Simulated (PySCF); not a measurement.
# How long does PBE0 take for C6H11N2?

C6H11N2 (SMILES C=CC(C)[N-]N=CC) has 19 atoms, and is taken here with a charge of −1 and with spin multiplicity 1. A run at the PBE0-D3(BJ)/ma-def2-SVP level (199 basis functions) needed 20 s in PySCF, on 1 thread of an Arm Neoverse N1. Every run below took under a minute.

Neighbour distances: N–N 1.31 Å, C–N 1.31 to 1.46 Å, C–C 1.34 to 1.53 Å, C–H 1.10 to 1.11 Å. Single points, run with PySCF 2.14.0 (with in-house routines). Settings: density fitting. Hardware for each run: 1 thread of an Arm Neoverse N1.
- BHandHLYP (6-31+G*, 166 functions): 15 s; energy −344.47482 hartree, HOMO–LUMO gap 4.42 eV
- PBE0-D3(BJ) (ma-def2-SVP, 199 functions): 20 s; energy −344.06181 hartree, HOMO–LUMO gap 3.13 eV

No ratio is drawn from the two times, since the runs differ in settings. The highest filled level lies above zero in at least one run, where the extra charge is then held only by the finite basis.

Times are wall-clock times, each measured once on a shared host, where other jobs can slow it. The results hold for the settings shown, and need not be converged.
